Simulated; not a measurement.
# C2H8OS2Si2: results and run times by method

C2H8OS2Si2 (SMILES [CH2]CS[SiH]([S])O[SiH3]) has 15 atoms, and is taken here as neutral and with spin multiplicity 3, which need not be its ground state. A run at the CCSD(T)/def2-SVP level (154 basis functions) needed 2.9 min, on 4 threads of an Arm Neoverse V1.

Neighbour distances include: Si–S 2.09 to 2.18 Å, C–S 1.92 Å, Si–O 1.65 to 1.67 Å, C–C 1.47 Å. Single points, run with an electronic-structure code. Settings: unrestricted. Hardware for each run: 4 threads of an Arm Neoverse V1.

| Method | Basis | Energy (hartree) | Correlation energy (hartree) | Wall time | Notes |
| --- | --- | --- | --- | --- | --- |
| MP2 | def2-TZVPP (373 functions) | −1529.48737 | −1.11096 | 63 s | 23 frozen orbitals |
| CCSD(T) | def2-SVP (154 functions) | −1528.68391 | −0.98116 | 2.9 min | 23 frozen orbitals |

No cost ratio is given, since the runs differ in settings.

The CCSD(T)/def2-SVP run was launched with `dft run input.yaml --threads 4 --pin off --max-ram 7830MiB --events-out events.jsonl --progress --plain --runs-dir runs`.

Each time is the wall time of a single run on a host shared with other jobs, which makes it rough. The program was a development build of December 2026, and later builds may differ in speed. Unless noted, its times include a search for a lower state from other starts. The results hold for the settings shown, and need not be converged.
